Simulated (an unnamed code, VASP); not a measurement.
# How long does HSE06 take for Al15N15O?

The system is a supercell of composition Al15N15O. A run at the HSE06 level (31 atoms, 1×1×1 shifted k mesh) took 3.7 s in the unnamed code, on 8 threads of an AMD EPYC 9R45 (Zen 5), building on an earlier run.

Cell: 31 atoms, edges of 6.260, 6.260 and 10.035 Å, angles of 90°, 90° and 120°, 10.98 Å³ per atom. Single points with forces, computed with the unnamed code. Settings: a 1×1×1 shifted k mesh; no spin polarisation. Hardware for each run: 8 threads of an AMD EPYC 9R45 (Zen 5).

| Method | Basis | Gap (eV) | Largest force (eV/Å) | Wall time | Notes |
| --- | --- | --- | --- | --- | --- |
| LDA | PAW (an earlier set), 420 eV | 2.56 | 0.442 | 0.61 s |  |
| PBE | PAW (an earlier set), 550 eV | 2.65 | 0.013 | 0.82 s |  |
| r²SCAN | PAW (an earlier set), 500 eV | 2.99 | 0.316 | 1.2 s |  |
| HSE06 | PAW (an earlier set), 420 eV | 4.03 | 0.460 | 3.7 s | started from an earlier run; also populations and analysis of states |

No ratio to PBE is drawn for r²SCAN or HSE06, since the runs differ in settings. From LDA to HSE06 the gap goes from 2.56 to 4.03 eV.

The cell is the same as above. Single points with forces and stress, run with VASP 6.6.1. Settings: plane waves to 520 eV with PAW (Al, N, O); a 1×1×1 shifted k mesh; no spin polarisation.

| Method | Gap (eV) | Pressure (GPa) | Largest force (eV/Å) | Hardware | Notes |
| --- | --- | --- | --- | --- | --- |
| PBE | 2.56 | 0.1 | 0.264 | 1 MPI rank, Intel Xeon 6975P-C (Granite Rapids) |  |
| r²SCAN | 2.91 | −4.5 | 0.491 | 1 MPI rank, Intel Xeon 6975P-C (Granite Rapids) | also fields on a grid |
| HSE06 | 4.08 | −5.3 | 0.395 | 1 MPI rank, AMD EPYC 9R45 (Zen 5) | PRECFOCK = Fast; symmetry off; also fields on a grid |

From PBE to HSE06 the gap goes from 2.56 to 4.08 eV.

The HSE06 (unnamed code) run was launched with `dft run input.yaml --threads 8 --pin off --max-ram 18841MiB --backend cpu --events-out ev --progress --plain --runs-dir out`.

Each time is the wall time of a single run on a host shared with other jobs, which makes it rough. The times of the unnamed code are those of a development build of December 2026. Gaps lie between the cell's highest filled and lowest empty level on the k mesh. The 1×1×1 mesh is coarse, and a denser one would cost more. Results belong to these settings; their convergence is not shown here.
